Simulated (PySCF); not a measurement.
What PBE and CCSD(T) cost for C2H5Cl3Zr

C2H5Cl3Zr has 11 atoms, and is taken here as neutral and with spin multiplicity 1. A run at the CCSD(T)/def2-SVP level (138 basis functions) took 3.0 min in PySCF, on 2 threads of an Intel Xeon Platinum 8488C (Sapphire Rapids). Every run below took under five minutes.

Neighbour distances: Zr–Cl 2.33 Å, Zr–C 2.17 to 3.11 Å, C–C 1.53 Å, C–H 1.09 to 1.10 Å. Single points, run with PySCF 2.14.0. Settings: density fitting; core potential. Each run used 2 threads of an Intel Xeon Platinum 8488C (Sapphire Rapids).

Method     Basis                       Energy (hartree)  Correlation energy (hartree)  HOMO–LUMO gap (eV)  Dipole (D)  Wall time  Notes
PBE-D4     def2-TZVPP (314 functions)  −1506.54710       –                             3.56                1.65        36 s
SVWN5      def2-TZVPP (314 functions)  −1501.89928       –                             3.43                1.71        26 s
r²SCAN-D4  def2-TZVPP (314 functions)  −1507.09291       –                             4.01                1.74        59 s
B3LYP-D4   def2-TZVPP (314 functions)  −1507.28532       –                             5.29                1.66        27 s
PBE0-D4    def2-TZVPP (314 functions)  −1506.64478       –                             5.71                1.70        25 s
ωB97M-V    def2-TZVPP (314 functions)  −1506.99945       –                             10.04               1.57        2.2 min
PBE-QIDH   def2-TZVPP (314 functions)  −1506.31847       –                             –                   –           30 s       17 frozen orbitals
MP2        def2-TZVPP (314 functions)  −1505.27155       −1.26791                      –                   –           10 s       17 frozen orbitals
CCSD(T)    def2-SVP (138 functions)    −1504.45755       −1.02081                      –                   –           3.0 min    17 frozen orbitals

On like hardware and at like settings, ωB97M-V/def2-TZVPP took about 3.8 times as long as PBE-D4/def2-TZVPP, PBE-QIDH/def2-TZVPP about 0.83 times and MP2/def2-TZVPP about 0.29 times. A ratio under one can come from fewer iterations or a quieter host. No ratio to PBE-D4/def2-TZVPP is drawn for CCSD(T)/def2-SVP, since the runs differ in settings.

The CCSD(T)/def2-SVP run was launched with:
    python input.py

Times are wall-clock times, each measured once on a shared host, where other jobs can slow it. Results belong to these settings; their convergence is not shown here.
